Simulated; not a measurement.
# Timings for Be10S10: PBEsol and HSE06

The system is a slab of composition Be10S10. A run at the HSE06 level (20 atoms, 4×3×1 k mesh) finished in 6.6 s, on one NVIDIA GB200 GPU and 8 threads of an Arm Neoverse V2.

Cell: 20 atoms, edges of 3.421, 4.838 and 28.394 Å, angles of 90°. Single point with forces, populations and analysis of states, computed with an electronic-structure code. Settings: plane waves to 420 eV with PAW; a 4×3×1 k mesh; no spin polarisation. HSE06 took 6.6 s on one NVIDIA GB200 GPU and 8 threads of an Arm Neoverse V2. Result: gap 3.78 eV, largest force 0.089 eV/Å.

Starting cell: 20 atoms, edges of 3.421, 4.838 and 28.394 Å, angles of 90°. Its atoms' positions may differ from those above. Relaxation of the atoms, computed with an electronic-structure code. Further output: populations. Settings: plane waves to 420 eV with PAW; a 6×4×1 k mesh; no spin polarisation. PBEsol took 3.2 s on one NVIDIA GB200 GPU and 8 threads of an Arm Neoverse V2. Result: gap 2.65 eV.

The HSE06 run was launched with `dft run in.yaml --threads 8 --pin off --max-ram 118750MiB --runs-dir r --events-out ev --progress --plain --backend cuda --devices 0, --max-vram 170GiB`.

Each time is the wall time of a single run on a host shared with other jobs, which makes it rough. Other jobs may have used the GPU too. The program was a development build of December 2026, and later builds may differ in speed. Gaps lie between the cell's highest filled and lowest empty level on the k mesh. Results belong to these settings; their convergence is not shown here.
